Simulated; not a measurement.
# Timings for Si27C26As: PBE, HSE06 and more

The system is a supercell of composition Si27C26As with a charge of +1 per cell. A run at the HSE06 level (54 atoms, 1×1×1 shifted k mesh) needed 44 s, on 8 threads of an Intel Xeon Platinum 8259CL (Cascade Lake), building on an earlier run. Every run below took under a minute.

Cell: 54 atoms, edges of 9.291 Å, angles of 60°, 10.50 Å³ per atom. Single points with forces, computed with an electronic-structure code. Settings: no spin polarisation. Each one ran with 8 threads of an Intel Xeon Platinum 8259CL (Cascade Lake).
- PBE (plane waves to 420 eV with PAW (an earlier set); 2×2×2 shifted mesh; started from an earlier run; also populations and analysis of states): 9.9 s; gap 1.70 eV, largest force 0.038 eV/Å
- r²SCAN (plane waves to 500 eV with PAW (an earlier set); 2×2×2 shifted mesh): 22 s; gap 2.06 eV, largest force 0.266 eV/Å
- HSE06 (plane waves to 420 eV with PAW (an earlier set); 1×1×1 shifted mesh; started from an earlier run; also populations and analysis of states): 44 s; largest force 0.318 eV/Å

No ratio to PBE is drawn for r²SCAN or HSE06, since the runs differ in settings. At one k point in this cell, the results of HSE06 may be off.

The HSE06 run was launched with `dft run input.yaml --threads 8 --pin off --max-ram 18841MiB --backend cpu --events-out ev --progress --plain --runs-dir out`.

Each time is the wall time of a single run on a shared host, where other jobs can slow it. The times of the program are those of a development build of December 2026. Gaps lie between the cell's highest filled and lowest empty level on the k mesh. The 1×1×1 mesh is coarse, and a denser one would cost more. The results hold for the settings shown, and need not be converged.
